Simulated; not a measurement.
# Au3In: results and run times by method

The system is a crystal of composition Au3In. A relaxation of cell and atoms at the r²SCAN level (8 atoms, 4×4×4 k mesh) took 79 s, on 1 thread of an Arm Neoverse V2.

Starting cell: 8 atoms, space group Pm-3n, edges of 5.425 Å, angles of 90°, 19.96 Å³ per atom. Relaxations of cell and atoms, run with an electronic-structure code. Settings: no spin polarisation.

| Method | Basis | k mesh | Relaxed volume (Å³/atom) | Gap (eV) | Wall time | Hardware |
| --- | --- | --- | --- | --- | --- | --- |
| PBE | PAW, 420 eV | 8×8×8 | 19.49 | none | 2.0 min | 1 thread, Intel Xeon 6975P-C (Granite Rapids) |
| r²SCAN | PAW, 500 eV | 4×4×4 | 18.92 | none | 79 s | 1 thread, Arm Neoverse V2 |

No cost ratio is given, since the runs differ in hardware and settings.

The r²SCAN run was launched with `dft run input.yaml --threads 1 --pin off --max-ram 3072MiB --backend cpu --events-out ev --progress --plain --runs-dir out`.

Times are wall-clock times, each measured once on a host shared with other jobs, which makes it rough. The program was a development build of December 2026, and later builds may differ in speed. The results hold for the settings shown, and need not be converged.
